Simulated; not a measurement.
# Timings for P2O2: HF and r²SCAN

P2O2 (SMILES O=PP=O) has 4 atoms, and is taken here as neutral and with spin multiplicity 1. A run at the r²SCAN-D4/def2-SVP level (64 basis functions) finished in 3.6 s, on 2 threads of an Intel Xeon at 2.5 GHz (Skylake/Cascade Lake).

Neighbour distances: P–P 2.10 Å, P–O 1.46 Å. Single points, run with an electronic-structure code. Each one ran with 2 threads of an Intel Xeon at 2.5 GHz (Skylake/Cascade Lake).

| Method | Basis | Energy (hartree) | Wall time | Notes |
| --- | --- | --- | --- | --- |
| r²SCAN-D4 | def2-SVP (64 functions) | −832.62680 | 3.6 s | no search from other starts |
| HF | STO-3G (28 functions) | −821.30380 | 2.2 s |  |

No ratio is drawn from the two times, since the runs differ in settings. A busy host probably lengthened the run of HF/STO-3G.

The r²SCAN-D4/def2-SVP run was launched with `dft run input.yaml --threads 2 --pin off --max-ram 4350MiB --events-out events.jsonl --progress --plain --runs-dir runs`.

Each time is the wall time of a single run on a shared host, where other jobs can slow it. The times of the program are those of a development build of December 2026. Unless noted, its times include a search for a lower state from other starts. The results hold for the settings shown, and need not be converged.
